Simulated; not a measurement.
# How long does r²SCAN take for TiZnCl4?

The system is a crystal of composition TiZnCl4. A run at the r²SCAN level (12 atoms, 6×6×4 k mesh) took 5.1 min, on 1 thread of an Intel Xeon 6975P-C (Granite Rapids). Every run below took under ten minutes.

Cell: 12 atoms, space group Cmcm, edges of 6.390, 6.390 and 7.419 Å, angles of 90°, 90° and 111.5°, 23.48 Å³ per atom. Single points with forces, stress and populations, computed with an electronic-structure code. Settings: spin-polarised. Hardware for each run: 1 thread of an Intel Xeon 6975P-C (Granite Rapids).
- PBE (plane waves to 420 eV with PAW; 4×4×4 mesh): 53 s; gap 0.03 eV, pressure 0.0 GPa, largest force 0.015 eV/Å, net moment 3.99 μB
- r²SCAN (plane waves to 500 eV with PAW; 6×6×4 mesh): 5.1 min; gap 0.45 eV, pressure −0.6 GPa, largest force 0.219 eV/Å, net moment 4.00 μB

No ratio is drawn from the two times, since the runs differ in settings.

The r²SCAN run was launched with `dft run input.yaml --threads 1 --pin off --max-ram 2560MiB --backend cpu --events-out ev --progress --plain --runs-dir out`.

Times are wall-clock times, each measured once on a shared host, where other jobs can slow it. The program was a development build of December 2026, and later builds may differ in speed. With spin, its times can include a search for a lower state. Gaps are read on the k mesh, which can miss the band edges. Some runs may not have reached the lowest state. The results hold for the settings shown, and need not be converged.
